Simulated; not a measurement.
# MoCr2Si6: results and run times by method

The system is a crystal of composition MoCr2Si6. A run at the r²SCAN level (9 atoms, 10×10×6 k mesh) finished in 2.0 min, on 4 threads of an Intel Xeon at 2.7 GHz.

Cell: 9 atoms, space group C222, edges of 4.484, 4.484 and 6.442 Å, angles of 90°, 90° and 119.7°, 12.50 Å³ per atom. Single points with forces and stress, computed with an electronic-structure code. Settings: no spin polarisation. Each run used 4 threads of an Intel Xeon at 2.7 GHz.

| Method | Basis | k mesh | Gap (eV) | Pressure (GPa) | Largest force (eV/Å) | Wall time | Notes |
| --- | --- | --- | --- | --- | --- | --- | --- |
| PBE | PAW, 420 eV | 6×6×4 | 0.24 | 0.0 | 0.009 | 3.7 s |  |
| r²SCAN | PAW, 500 eV | 10×10×6 | 0.42 | −4.7 | 0.044 | 2.0 min | also bands on a path, DOS, Bader charges, populations and fields on a grid |

No cost ratio is given, since the runs differ in settings.

The r²SCAN run was launched with `dft run input.yaml --threads 4 --pin off --max-ram 8192MiB --backend cpu --events-out ev --progress --plain --runs-dir out`.

Each time is the wall time of a single run on a host shared with other jobs, which makes it rough. The times of the program are those of a development build of December 2026. Gaps are read on the k mesh, which can miss the band edges. Results belong to these settings; their convergence is not shown here.
